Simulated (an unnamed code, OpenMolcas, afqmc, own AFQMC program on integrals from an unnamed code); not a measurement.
# CuCl: results and run times by method

CuCl has 2 atoms, and is taken here as neutral and with spin multiplicity 1.

Neighbour distances: Cu–Cl 2.08 Å. The geometry need not be a minimum. Single points, run with the unnamed code.

| Method | Basis | Energy (hartree) | Correlation energy (hartree) | HOMO–LUMO gap (eV) | Wall time | Hardware | Notes |
| --- | --- | --- | --- | --- | --- | --- | --- |
| LDA | def2-SVP (49 functions) | −2096.09347 | – | – | 1.9 s | 1 thread, Intel Xeon at 2.5 GHz |  |
| PBE | def2-SVP (49 functions) | −2099.91831 | – | 1.83 | 3.0 s | 1 thread, Intel Xeon at 2.5 GHz |  |
| r²SCAN | def2-SVP (49 functions) | −2100.31567 | – | – | 6.6 s | 1 thread, Intel Xeon at 2.5 GHz |  |
| HF | def2-SVP (49 functions) | −2098.10047 | – | – | 1.5 s | 1 thread, Arm Neoverse V2 | unrestricted |
| B3LYP | def2-SVP (49 functions) | −2100.42138 | – | – | 6.0 s | 1 thread, Intel Xeon at 2.5 GHz |  |
| PBE0 | def2-SVP (49 functions) | −2099.96651 | – | 4.41 | 5.5 s | 1 thread, Intel Xeon at 2.5 GHz |  |
| ωB97M-V | def2-SVP (49 functions) | −2100.25284 | – | 8.31 | 12 s | 1 thread, Intel Xeon at 2.5 GHz |  |
| B2PLYP | def2-SVP (49 functions) | −2099.87838 | – | – | 6.5 s | 1 thread, Intel Xeon at 2.5 GHz | 14 frozen orbitals |
| MP2 | STO-3G (27 functions) | −2075.12878 | −0.03807 | – | 1.9 min | 1 thread, Intel Xeon at 2.5 GHz | 10 frozen orbitals; unrestricted |
| RPA@PBE | def2-SVP (49 functions) | −2098.65105 | −0.58374 | – | 6.5 s | 1 thread, Intel Xeon at 2.5 GHz | 14 frozen orbitals |
| CCSD(T) | def2-SVP (49 functions) | −2098.52251 | −0.42204 | – | 5.5 s | 1 thread, Intel Xeon at 2.5 GHz | 14 frozen orbitals |
| CCSD(T) | def2-QZVPP (170 functions) | −2099.26302 | −0.71502 | – | 5.0 s | 1 × NVIDIA H100 + 2 threads, AMD EPYC 7R13 (Zen 3) | 14 frozen orbitals |
| CCSDT(Q) | def2-SVP (49 functions) | −2098.52086 | −0.42038 | – | 41 s | 1 thread, Intel Xeon at 2.5 GHz | 14 frozen orbitals |

No ratio to PBE/def2-SVP is drawn for the higher levels, because of different hardware or settings or possibly different loads on the hosts. ⟨S²⟩ of the unrestricted determinant reaches 1.01, against 0.00 for a pure spin state. CCSDT(Q)/def2-SVP lies 1.65 millihartree above CCSD(T)/def2-SVP. A busy host probably lengthened several of these runs.

Another geometry was used too. Neighbour distances: Cu–Cl 2.14 Å. Single point, computed with afqmc (an in-house AFQMC program). Settings: def2-TZVP (82 functions); 18 correlated electrons; integrals made beforehand. AFQMC/CISD (phaseless, with the CISD trial state; statistical error 0.25 millihartree) result: energy −2099.07927 hartree.

Neighbour distances at the start: Cu–Cl 2.06 Å. Geometry optimisations, run with the unnamed code. Settings: def2-TZVPP (106 functions). Each one ran with 8 threads of an Arm Neoverse V1.

| Method | Energy (hartree) | Correlation energy (hartree) | Dipole (D) | Wall time | Notes |
| --- | --- | --- | --- | --- | --- |
| PBE | −2100.34060 | – | 4.36 | 1.6 s |  |
| r²SCAN | −2100.72458 | – | 4.73 | 3.1 s |  |
| B3LYP | −2100.83716 | – | 4.90 | 2.6 s |  |
| MP2 | −2099.52997 | −1.03751 | – | 3.3 s | 10 frozen orbitals |
| CCSD(T) | −2099.46416 | −0.96975 | – | 50 s | 10 frozen orbitals; no search from other starts |

No ratio to PBE is drawn for the higher levels, because of different settings or possibly different numbers of steps.

Neighbour distances: Cu–Cl 2.08 Å. Single points, computed with OpenMolcas 26.06. Each one ran with 1 thread of an Arm Neoverse V1.

| Method | Basis | Energy (hartree) | Correlation energy (hartree) | HOMO–LUMO gap (eV) | Dipole (D) | Notes |
| --- | --- | --- | --- | --- | --- | --- |
| PBE | cc-pVTZ (102 functions) | −2100.39216 | – | 2.04 | 4.45 | also forces |
| r²SCAN | cc-pVTZ (102 functions) | −2100.77246 | – | 2.50 | 4.87 | also forces |
| HF | cc-pVTZ (102 functions) | −2098.54212 | – | 10.22 | 6.45 | also forces |
| B3LYP | cc-pVTZ (102 functions) | −2100.88893 | – | 3.91 | 4.91 | also forces |
| B2PLYP | cc-pVTZ (102 functions) | −2100.53857 | – | – | – | 10 frozen orbitals |
| MP2 | cc-pVTZ (102 functions) | −2099.63870 | −1.09658 | – | – | 10 frozen orbitals |
| CISD | pcseg-1 (49 functions) | −2098.64934 | −0.42348 | – | – | 10 frozen orbitals |
| CCSD(T) | def2-TZVP (82 functions) | −2099.18467 | −0.69279 | – | – | 12 frozen orbitals |

The AFQMC/CISD/def2-TZVP run was launched with `afqmc ham --method phaseless --trial cisd --walkers 4000 --populations 20 --least-time 60 --time-step 0.005 --steps-per-block 50 --equilibration-blocks 40 --max-blocks 4000 --target-error 0.00026 --factor-cut 1e-05 --seed 7510 --release-times 0.24,0.5,1 --release-step 0.02 --release-every 4 --taylor-order 6`.

Each time is the wall time of a single run on a host shared with other jobs, which makes it rough. Other jobs may have used the GPU too. The times of the unnamed code are those of a development build of December 2026. Unless noted, its times include a search for a lower state from other starts. The results hold for the settings shown, and need not be converged.
